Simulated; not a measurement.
Timings for CH4AlBS: PBE, CCSD(T) and more

CH4AlBS has 8 atoms, and is taken here as neutral and with spin multiplicity 1. A run at the CCSD(T)/def2-TZVPP level (202 basis functions) needed 57 s, on 2 threads of an Arm Neoverse V1.

Neighbour distances include: C–S 1.79 Å, B–S 2.02 Å, Al–B 2.08 Å, B–C 1.39 Å. Single points, run with an electronic-structure code. Settings: def2-TZVPP (202 functions). Each one ran with 2 threads of an Arm Neoverse V1.

Method     Energy (hartree)  Correlation energy (hartree)  HOMO–LUMO gap (eV)  Wall time  Notes
PBE-D4     −705.54826        –                             –                   2.9 s
r²SCAN-D4  −705.85082        –                             –                   6.0 s
B3LYP-D4   −706.00492        –                             –                   4.3 s
PBE0-D4    −705.61207        –                             4.79                4.1 s
ωB97M-V    −705.87128        –                             –                   12 s
CCSD(T)    −704.87590        −0.58759                      –                   57 s       12 frozen orbitals

With matching settings and hardware, r²SCAN-D4 took about 2.1 times as long as PBE-D4, ωB97M-V about 4.0 times and CCSD(T) about 20 times.

The CCSD(T) run was launched with:
    dft run in.yaml --threads 2 --pin off --events-out ev --progress --plain --max-ram 4352MiB

Times are wall-clock times, each measured once on a shared host, where other jobs can slow it. The program was a development build of December 2026, and later builds may differ in speed. Unless noted, its times include a search for a lower state from other starts. The results hold for the settings shown, and need not be converged.
